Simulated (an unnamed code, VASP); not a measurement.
# Timings for Ca8HBr15: PBE and r²SCAN

The system is a supercell of composition Ca8HBr15. A run at the r²SCAN level (24 atoms, 3×3×3 k mesh) needed 4.1 min in VASP, on one NVIDIA H100 GPU and 4 MPI ranks on an AMD EPYC 7R13 (Zen 3).

Cell: 24 atoms, edges of 10.537 Å, angles of 101.7°, 98.1° and 131°, 33.44 Å³ per atom. Single point with forces, stress and field gradients, run with VASP 6.6.1. Settings: plane waves to 440 eV with PAW (Br, Ca_sv, H); a 3×3×3 k mesh; no spin polarisation. r²SCAN took 4.1 min on one NVIDIA H100 GPU and 4 MPI ranks on an AMD EPYC 7R13 (Zen 3). Result: gap 4.58 eV, pressure −0.4 GPa, largest force 0.049 eV/Å.

The time of r²SCAN includes a first step with PBE, which took 1.8 min. A busy host probably lengthened the run of r²SCAN.

Starting cell: 24 atoms, edges of 10.537 Å, angles of 101.7°, 98.1° and 131°, 33.44 Å³ per atom. Its atoms' positions may differ from those above. Relaxation of the atoms, computed with the unnamed code. Further output: populations and field gradients. Settings: plane waves to 420 eV with PAW; a 3×3×3 k mesh; no spin polarisation; PBE. Result: gap 4.06 eV.

Each step of the r²SCAN run was launched with `mpirun -np 4 vasp_std > vasp.out`.

Times are wall-clock times, each measured once on a shared host, where other jobs can slow it. Other jobs may have used the GPU too. The unnamed code was a development build of December 2026. Gaps lie between the cell's highest filled and lowest empty level on the k mesh. Results belong to these settings; their convergence is not shown here.
